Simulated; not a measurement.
# CH3ClF2MoOS at 4 levels of theory: results, times and hardware

CH3ClF2MoOS (SMILES C[O][Mo]([F])([F])(=[S])[Cl]) has 10 atoms, and is taken here as neutral and with spin multiplicity 3, which need not be its ground state. A run at the CCSD(T)/def2-SVP level (138 basis functions) needed 5.5 min, on 2 threads of an Intel Xeon Platinum 8488C (Sapphire Rapids). Every run below took under ten minutes.

Neighbour distances include: Mo–Cl 2.28 Å, Mo–S 2.25 Å, Mo–F 1.81 to 1.88 Å, Mo–O 1.88 Å. Single points, computed with an electronic-structure code. Settings: unrestricted; core potential. Each run used 2 threads of an Intel Xeon Platinum 8488C (Sapphire Rapids).
- MP2 (def2-TZVPP, 306 functions; 14 frozen orbitals): 2.4 min; energy −1239.97912 hartree, correlation energy −1.79780 hartree
- CCSD(T) (def2-SVP, 138 functions; 14 frozen orbitals): 5.5 min; energy −1238.85261 hartree, correlation energy −1.39188 hartree

No ratio is drawn from the two times, since the runs differ in settings.

Another geometry was used too. Neighbour distances include: Mo–Cl 2.32 Å, Mo–S 2.08 Å, Mo–F 1.84 to 1.85 Å, Mo–O 1.81 Å. Single point, run with an electronic-structure code. Settings: def2-SVPD (201 functions); unrestricted; core potential. PBE0 took 85 s on 2 threads of an Intel Xeon Platinum 8488C (Sapphire Rapids). Result: energy −1240.40234 hartree.

Another geometry was used too. Neighbour distances include: Mo–Cl 2.41 Å, Mo–S 2.34 Å, Mo–F 1.74 to 1.95 Å, Mo–O 1.69 Å. Single point, computed with an electronic-structure code. Settings: def2-SVP (138 functions); unrestricted; no search from other starts; core potential. r²SCAN-D4 took 6.9 s on 2 threads of an Intel Xeon Platinum 8488C (Sapphire Rapids). Result: energy −1240.83622 hartree.

The CCSD(T)/def2-SVP run was launched with `dft run input.yaml --threads 2 --pin off --max-ram 6090MiB --events-out events.jsonl --progress --plain --runs-dir runs`.

Each time is the wall time of a single run on a host shared with other jobs, which makes it rough. The times of the program are those of a development build of December 2026. Unless noted, its times include a search for a lower state from other starts. Results belong to these settings; their convergence is not shown here.
